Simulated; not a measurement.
# What HF and r²SCAN cost for B2SiH4F

B2SiH4F (SMILES [BH]B[SiH2]F) has 8 atoms, and is taken here as neutral and with spin multiplicity 2. A run at the r²SCAN-D4/def2-SVP level (80 basis functions) needed 4.5 s, on 1 thread of an Arm Neoverse V1. Every run below took under ten seconds.

Neighbour distances include: Si–F 1.63 Å, B–Si 1.98 Å, B–B 1.51 Å, Si–H 1.47 Å. Single points, computed with an electronic-structure code. Settings: unrestricted. Hardware for each run: 1 thread of an Arm Neoverse V1.

| Method | Basis | Energy (hartree) | Wall time | Notes |
| --- | --- | --- | --- | --- |
| r²SCAN-D4 | def2-SVP (80 functions) | −441.06625 | 4.5 s | no search from other starts |
| HF | STO-3G (28 functions) | −434.61764 | 0.20 s |  |

No ratio is drawn from the two times, since the runs differ in settings.

The r²SCAN-D4/def2-SVP run was launched with `dft run input.yaml --threads 1 --pin off --max-ram 2610MiB --events-out events.jsonl --progress --plain --runs-dir runs`.

Times are wall-clock times, each measured once on a shared host, where other jobs can slow it. The program was a development build of December 2026, and later builds may differ in speed. Unless noted, its times include a search for a lower state from other starts. Results belong to these settings; their convergence is not shown here.
